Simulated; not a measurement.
# The cost of calculations on C8H6O

C8H6O (SMILES C#CC(=C)c1ccoc1) has 15 atoms, and is taken here as neutral and with spin multiplicity 1. A run at the r²SCAN-D4/def2-SVP level (156 basis functions) took 2.4 s, on 4 threads of an Arm Neoverse V1. Every run below took under ten seconds.

Neighbour distances: C–O 1.34 Å, C–C 1.20 to 1.46 Å, C–H 1.05 to 1.08 Å. Single points, run with an electronic-structure code. Each run used 4 threads of an Arm Neoverse V1.
- r²SCAN-D4 (def2-SVP, 156 functions; no search from other starts): 2.4 s; energy −383.06529 hartree
- HF (STO-3G, 51 functions): 0.22 s; energy −376.41760 hartree

No ratio is drawn from the two times, since the runs differ in settings.

The r²SCAN-D4/def2-SVP run was launched with `dft run input.yaml --threads 4 --pin off --max-ram 7830MiB --events-out events.jsonl --progress --plain --runs-dir runs`.

Each time is the wall time of a single run on a shared host, where other jobs can slow it. The times of the program are those of a development build of December 2026. Unless noted, its times include a search for a lower state from other starts. The results hold for the settings shown, and need not be converged.
